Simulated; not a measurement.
# What PBE and PBE0 cost for Mg3Si

Mg3Si has 4 atoms, and is taken here with a charge of −1 and with spin multiplicity 2. A run at the PBE0-D4/def2-TZVPD level (148 basis functions) finished in 9.0 s, on 4 threads of an Intel Xeon at 2.5 GHz, building on an earlier run. Every run below took under ten seconds.

Neighbour distances: Mg–Si 2.42 to 2.55 Å, Mg–Mg 3.16 to 3.49 Å. Single points, run with an electronic-structure code. Settings: def2-TZVPD (148 functions); unrestricted; no search from other starts; started from an earlier run. Each run used 4 threads of an Intel Xeon at 2.5 GHz.

| Method | Energy (hartree) | Wall time |
| --- | --- | --- |
| PBE-D4 | −889.22372 | 5.5 s |
| r²SCAN-D4 | −889.61890 | 9.5 s |
| PBE0-D4 | −889.29289 | 9.0 s |

No ratio to PBE-D4 is drawn for r²SCAN-D4 or PBE0-D4, because of a start from an earlier run. The highest filled level lies above zero in at least one run, where the extra charge is then held only by the finite basis. ⟨S²⟩ of the unrestricted determinant reaches 1.22, against 0.75 for a pure spin state.

The PBE0-D4 run was launched with `dft run in.yaml --threads 4 --pin off --events-out ev --progress --plain --max-ram 3916MiB`.

Times are wall-clock times, each measured once on a shared host, where other jobs can slow it. The program was a development build of December 2026, and later builds may differ in speed. The results hold for the settings shown, and need not be converged.
